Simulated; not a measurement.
# What BLYP and CCSD(T) cost for CH3I2In

CH3I2In (SMILES [CH3][In]([I])[I]) has 7 atoms, and is taken here as neutral and with spin multiplicity 1. A run at the CCSD(T)/def2-TZVPP level (223 basis functions) took 5.3 min, on 4 threads of an Arm Neoverse V1. Every run below took under ten minutes.

Neighbour distances: In–I 2.66 Å, In–C 2.14 Å, C–H 1.09 Å. Single points, computed with an electronic-structure code. Settings: core potential. Each run used 4 threads of an Arm Neoverse V1.

| Method | Basis | Energy (hartree) | Correlation energy (hartree) | HOMO–LUMO gap (eV) | Dipole (D) | Wall time | Notes |
| --- | --- | --- | --- | --- | --- | --- | --- |
| BLYP-D4 | def2-TZVPP (223 functions) | −825.42850 | – | 3.51 | – | 2.6 s |  |
| revPBE-D4 | def2-TZVPP (223 functions) | −825.72884 | – | 3.68 | – | 2.3 s |  |
| B97M-V | def2-TZVPP (223 functions) | −825.56603 | – | 4.16 | – | 11 s |  |
| r²SCAN-D4 | def2-TZVPP (223 functions) | −825.87868 | – | 4.12 | 2.80 | 5.5 s | also forces |
| HSE06-D4 | def2-TZVPP (223 functions) | −825.57490 | – | 4.78 | – | 4.1 s |  |
| PBE0-D4 | def2-TZVPP (223 functions) | −825.58183 | – | 5.53 | – | 3.9 s |  |
| ωB97X-V | def2-TZVPP (223 functions) | −825.54002 | – | 9.65 | – | 10 s |  |
| B2PLYP | def2-TZVPP (223 functions) | −825.01076 | – | – | – | 7.5 s | 13 frozen orbitals |
| MP2 | def2-QZVPP (393 functions) | −824.28643 | −1.99086 | – | – | 17 s | 13 frozen orbitals |
| RPA@PBE | def2-TZVPP (223 functions) | −824.14807 | −1.91004 | – | – | 7.0 s | 13 frozen orbitals |
| CCSD(T) | def2-TZVPP (223 functions) | −823.72097 | −1.43075 | – | – | 5.3 min | 13 frozen orbitals |

With matching settings and hardware, B2PLYP/def2-TZVPP took about 2.9 times as long as BLYP-D4/def2-TZVPP, RPA@PBE/def2-TZVPP about 2.7 times and CCSD(T)/def2-TZVPP about 120 times. No ratio to BLYP-D4/def2-TZVPP is drawn for r²SCAN-D4/def2-TZVPP or MP2/def2-QZVPP, since the runs differ in settings.

The CCSD(T)/def2-TZVPP run was launched with `dft run in.yaml --threads 4 --pin off --events-out ev --progress --plain --max-ram 10444MiB`.

Each time is the wall time of a single run on a shared host, where other jobs can slow it. The times of the program are those of a development build of December 2026. Unless noted, its times include a search for a lower state from other starts. The results hold for the settings shown, and need not be converged.
